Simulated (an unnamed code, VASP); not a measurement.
NaI at 2 levels of theory: results, times and hardware

The system is a crystal of composition NaI. A relaxation of cell and atoms at the r²SCAN+rVV10 level (4 atoms, 6×6×6 k mesh) finished in 2.0 min in the unnamed code, on 2 threads of an Arm Neoverse V1.

Starting cell: 4 atoms, space group Cmcm, edges of 7.435, 7.435 and 4.537 Å, angles of 90°, 90° and 145.8°, 35.20 Å³ per atom. Relaxation of cell and atoms, run with the unnamed code. Further output: fields on a grid. Settings: plane waves to 500 eV with PAW; a 6×6×6 k mesh; no spin polarisation. r²SCAN+rVV10 took 2.0 min on 2 threads of an Arm Neoverse V1. Result: relaxed volume 34.80 Å³/atom, gap 3.92 eV.

Another cell: 4 atoms, space group Cmcm, edges of 8.193, 8.193 and 4.530 Å, angles of 90°, 90° and 148.3°, 39.98 Å³ per atom. Single point with forces and stress, computed with VASP 6.6.1. Settings: plane waves to 520 eV with PAW (I, Na_pv); a 6×6×6 k mesh; no spin polarisation; PBE with 1 MPI rank on an Intel Xeon Platinum 8559C (Emerald Rapids). Result: gap 3.54 eV, pressure 0.0 GPa.

The r²SCAN+rVV10 run was launched with:
    dft run input.yaml --threads 2 --pin off --max-ram 2211MiB --backend cpu --events-out ev --progress --plain --runs-dir out

Times are wall-clock times, each measured once on a shared host, where other jobs can slow it. The unnamed code was a development build of December 2026, and later builds may differ in speed. Gaps are read on the k mesh, which can miss the band edges. Results belong to these settings; their convergence is not shown here.
